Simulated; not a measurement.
CHMg2Te: results and run times by method

CHMg2Te (SMILES [CH]1[Mg][Mg][Te]1) has 5 atoms, and is taken here as neutral and with spin multiplicity 2. A run at the CCSD(T)/def2-SVP level (81 basis functions) needed 34 s, on 1 thread of an Intel Xeon 6975P-C (Granite Rapids).

Neighbour distances include: Mg–Te 2.75 Å, C–Te 2.10 Å, Mg–Mg 2.77 Å, Mg–C 2.07 Å. Single points, computed with an electronic-structure code. Settings: unrestricted; core potential. Each run used 1 thread of an Intel Xeon 6975P-C (Granite Rapids).

Method   Basis                       Energy (hartree)  Correlation energy (hartree)  Dipole (D)  Wall time  Notes
PBE0     def2-TZVPD (175 functions)  −706.60149        –                             4.08        23 s       also forces
MP2      def2-TZVPP (159 functions)  −705.61568        −0.98152                      –           37 s       7 frozen orbitals
CCSD(T)  def2-SVP (81 functions)     −704.77547        −0.34187                      –           34 s       7 frozen orbitals

No ratio to PBE0/def2-TZVPD is drawn for MP2/def2-TZVPP or CCSD(T)/def2-SVP, since the runs differ in settings. ⟨S²⟩ of the unrestricted determinant reaches 1.26, against 0.75 for a pure spin state.

Another geometry was used too. Neighbour distances include: Mg–Te 2.72 Å, C–Te 2.15 Å, Mg–Mg 2.72 Å, Mg–C 2.12 Å. Single point, run with an electronic-structure code. Settings: def2-SVP (81 functions); unrestricted; no search from other starts; core potential. r²SCAN-D4 took 4.5 s on 1 thread of an Intel Xeon 6975P-C (Granite Rapids). Result: energy −706.65136 hartree.

⟨S²⟩ of the unrestricted determinant reaches 0.91, against 0.75 for a pure spin state.

The CCSD(T)/def2-SVP run was launched with:
    dft run input.yaml --threads 1 --pin off --max-ram 2610MiB --events-out events.jsonl --progress --plain --runs-dir runs

Times are wall-clock times, each measured once on a host shared with other jobs, which makes it rough. The program was a development build of December 2026, and later builds may differ in speed. Unless noted, its times include a search for a lower state from other starts. Results belong to these settings; their convergence is not shown here.
